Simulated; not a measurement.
# How long does CCSD(T) take for K4H3?

K4H3 has 7 atoms, and is taken here with a charge of +1 and with spin multiplicity 1. A run at the CCSD(T)/def2-TZVPP level (174 basis functions) needed 37 s, on 4 threads of an Arm Neoverse V2, building on an earlier run.

Neighbour distances: K–K 3.76 to 4.65 Å, K–H 2.56 to 2.67 Å. Single points, run with an electronic-structure code. Settings: no search from other starts; started from an earlier run. Each one ran with 4 threads of an Arm Neoverse V2.

| Method | Basis | Energy (hartree) | Correlation energy (hartree) | HOMO–LUMO gap (eV) | Wall time | Notes |
| --- | --- | --- | --- | --- | --- | --- |
| BLYP-D4 | def2-TZVP (150 functions) | −2401.34734 | – | 3.08 | 2.8 s |  |
| revPBE-D4 | def2-TZVP (150 functions) | −2400.96243 | – | 3.11 | 2.0 s |  |
| B97M-V | def2-TZVP (150 functions) | −2400.77740 | – | 3.59 | 11 s |  |
| r²SCAN-D4 | def2-TZVP (150 functions) | −2401.21245 | – | 3.88 | 4.1 s |  |
| HF | def2-TZVP (150 functions) | −2398.23903 | – | 8.55 | 1.1 s |  |
| PBE0-D4 | def2-TZVP (150 functions) | −2400.67502 | – | 4.72 | 2.6 s |  |
| r²SCAN0-D4 | def2-TZVP (150 functions) | −2401.21865 | – | 5.18 | 6.0 s |  |
| ωB97M-V | def2-TZVP (150 functions) | −2401.24842 | – | 7.46 | 11 s |  |
| MP2 | def2-TZVP (150 functions) | −2398.93105 | −0.69198 | – | 1.2 s | 20 frozen orbitals |
| RPA@PBE | def2-TZVP (150 functions) | −2399.33523 | −1.12093 | – | 3.5 s | 20 frozen orbitals |
| CCSD(T) | def2-TZVPP (174 functions) | −2399.02524 | −0.78545 | – | 37 s | 20 frozen orbitals |

No ratio to BLYP-D4/def2-TZVP is drawn for the higher levels, because of different settings or a start from an earlier run.

The CCSD(T)/def2-TZVPP run was launched with `dft run in.yaml --threads 4 --pin off --events-out ev --progress --plain --max-ram 3916MiB`.

Each time is the wall time of a single run on a host shared with other jobs, which makes it rough. The times of the program are those of a development build of December 2026. Results belong to these settings; their convergence is not shown here.
